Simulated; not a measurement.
# Timings for CH4AlBO: PBE, MP2 and more

CH4AlBO has 8 atoms, and is taken here with a charge of +1 and with spin multiplicity 2. A run at the MP2/def2-QZVPP level (361 basis functions) needed 38 s, on 2 threads of an Arm Neoverse V1. Every run below took under a minute.

Neighbour distances include: Al–O 1.82 Å, Al–C 1.94 Å, Al–B 2.00 Å, B–O 1.33 Å. Single points, computed with an electronic-structure code. Settings: unrestricted. Each run used 2 threads of an Arm Neoverse V1.

| Method | Basis | Energy (hartree) | Correlation energy (hartree) | Wall time | Notes |
| --- | --- | --- | --- | --- | --- |
| PBE-D4 | def2-TZVPP (191 functions) | −382.50703 | – | 3.4 s |  |
| r²SCAN-D4 | def2-TZVPP (191 functions) | −382.71344 | – | 8.0 s |  |
| B3LYP-D4 | def2-TZVPP (191 functions) | −382.85078 | – | 5.5 s |  |
| PBE0-D4 | def2-TZVPP (191 functions) | −382.53569 | – | 4.7 s |  |
| ωB97M-V | def2-TZVPP (191 functions) | −382.73844 | – | 17 s |  |
| B2PLYP | def2-TZVPP (191 functions) | −382.58802 | – | 9.0 s | 8 frozen orbitals |
| MP2 | def2-TZVPP (191 functions) | −382.03766 | −0.55073 | 4.7 s | 8 frozen orbitals |
| MP2 | def2-QZVPP (361 functions) | −382.09033 | −0.58965 | 38 s | 8 frozen orbitals |

No ratio to PBE-D4/def2-TZVPP is drawn for the higher levels, because of different settings or searches for a lower state.

The MP2/def2-QZVPP run was launched with `dft run in.yaml --threads 2 --pin off --events-out ev --progress --plain --max-ram 4352MiB`.

Each time is the wall time of a single run on a host shared with other jobs, which makes it rough. The program was a development build of December 2026, and later builds may differ in speed. Unless noted, its times include a search for a lower state from other starts. The results hold for the settings shown, and need not be converged.
